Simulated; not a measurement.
CH2ClMg: results and run times by method

CH2ClMg has 5 atoms, and is taken here with a charge of −1 and with spin multiplicity 1. A run at the CCSD(T)/def2-TZVPPD level (157 basis functions) finished in 37 s, on 2 threads of an Arm Neoverse V2. Every run below took under a minute.

Neighbour distances: C–Cl 1.73 Å, Mg–C 2.21 Å, Mg–H 1.79 Å. Single points, computed with an electronic-structure code. Settings: def2-TZVPPD (157 functions). Hardware for each run: 2 threads of an Arm Neoverse V2.

Method     Energy (hartree)  Correlation energy (hartree)  HOMO–LUMO gap (eV)  Wall time  Notes
PBE-D4     −699.12189        –                             –                   2.5 s
r²SCAN-D4  −699.40016        –                             –                   5.5 s
B3LYP-D4   −699.53871        –                             –                   3.0 s
PBE0-D4    −699.17590        –                             2.27                2.5 s
ωB97M-V    −699.43235        –                             –                   20 s
CCSD(T)    −698.65316        −0.62435                      –                   37 s       7 frozen orbitals

On like hardware and at like settings, r²SCAN-D4 took about 2.2 times as long as PBE-D4, ωB97M-V about 7.8 times and CCSD(T) about 15 times.

The CCSD(T) run was launched with:
    dft run in.yaml --threads 2 --pin off --events-out ev --progress --plain --max-ram 4352MiB

Times are wall-clock times, each measured once on a shared host, where other jobs can slow it. The program was a development build of December 2026, and later builds may differ in speed. Unless noted, its times include a search for a lower state from other starts. Results belong to these settings; their convergence is not shown here.
